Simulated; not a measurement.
How long does CCSD(T) take for C2H5O?

C2H5O has 8 atoms, and is taken here with a charge of +1 and with spin multiplicity 1. A run at the CCSD(T)/def2-TZVPP level (163 basis functions) needed 27 s, on 2 threads of an Intel Xeon Platinum 8259CL (Cascade Lake). Every run below took under a minute.

Neighbour distances: C–O 1.47 Å, C–C 1.30 Å, O–H 0.98 Å, C–H 1.08 Å. Single points, run with an electronic-structure code. Settings: def2-TZVPP (163 functions). Each run used 2 threads of an Intel Xeon Platinum 8259CL (Cascade Lake).

Method     Energy (hartree)  Correlation energy (hartree)  HOMO–LUMO gap (eV)  Wall time  Notes
PBE-D4     −153.97571        –                             –                   1.8 s
r²SCAN-D4  −154.07410        –                             –                   3.3 s
B3LYP-D4   −154.17242        –                             –                   2.2 s
PBE0-D4    −153.98516        –                             8.24                2.4 s
ωB97M-V    −154.09459        –                             –                   6.0 s
CCSD(T)    −153.86060        −0.60745                      –                   27 s       3 frozen orbitals

With matching settings and hardware, r²SCAN-D4 took about 1.9 times as long as PBE-D4, ωB97M-V about 3.4 times and CCSD(T) about 15 times.

The CCSD(T) run was launched with:
    dft run in.yaml --threads 2 --pin off --events-out ev --progress --plain --max-ram 4352MiB

Each time is the wall time of a single run on a host shared with other jobs, which makes it rough. The times of the program are those of a development build of December 2026. Unless noted, its times include a search for a lower state from other starts. The results hold for the settings shown, and need not be converged.
